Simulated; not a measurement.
What r²SCAN and CCSD(T) cost for C5H5N3

C5H5N3 (SMILES Cc1nc(C#N)c[nH]1) has 13 atoms, and is taken here as neutral and with spin multiplicity 1. A run at the CCSD(T)/def2-SVP level (137 basis functions) took 50 s, on 2 threads of an Arm Neoverse V2. Every run below took under a minute.

Neighbour distances: C–N 1.17 to 1.38 Å, C–C 1.39 to 1.49 Å, N–H 1.01 Å, C–H 1.09 to 1.10 Å. Single points, run with an electronic-structure code. Each one ran with 2 threads of an Arm Neoverse V2.

Method   Basis                       Energy (hartree)  Correlation energy (hartree)  HOMO–LUMO gap (eV)  Dipole (D)  Wall time  Notes
PBE0     def2-SVPD (200 functions)   −357.13120        –                             6.43                7.87        8.4 s      also forces
MP2      def2-TZVPP (318 functions)  −357.09897        −1.37701                      –                   –           17 s       8 frozen orbitals
CCSD(T)  def2-SVP (137 functions)    −356.53489        −1.21356                      –                   –           50 s       8 frozen orbitals

No ratio to PBE0/def2-SVPD is drawn for MP2/def2-TZVPP or CCSD(T)/def2-SVP, since the runs differ in settings.

Another geometry was used too. Neighbour distances: C–N 1.15 to 1.37 Å, C–C 1.38 to 1.48 Å, N–H 1.01 Å, C–H 1.07 to 1.09 Å. Single point, computed with an electronic-structure code. Settings: def2-SVP (137 functions); no search from other starts. r²SCAN-D4 took 2.9 s on 2 threads of an Arm Neoverse V2. Result: energy −357.31945 hartree, HOMO–LUMO gap 4.96 eV.

The CCSD(T)/def2-SVP run was launched with:
    dft run input.yaml --threads 2 --pin off --max-ram 5220MiB --events-out events.jsonl --progress --plain --runs-dir runs

Each time is the wall time of a single run on a host shared with other jobs, which makes it rough. The times of the program are those of a development build of December 2026. Unless noted, its times include a search for a lower state from other starts. The results hold for the settings shown, and need not be converged.
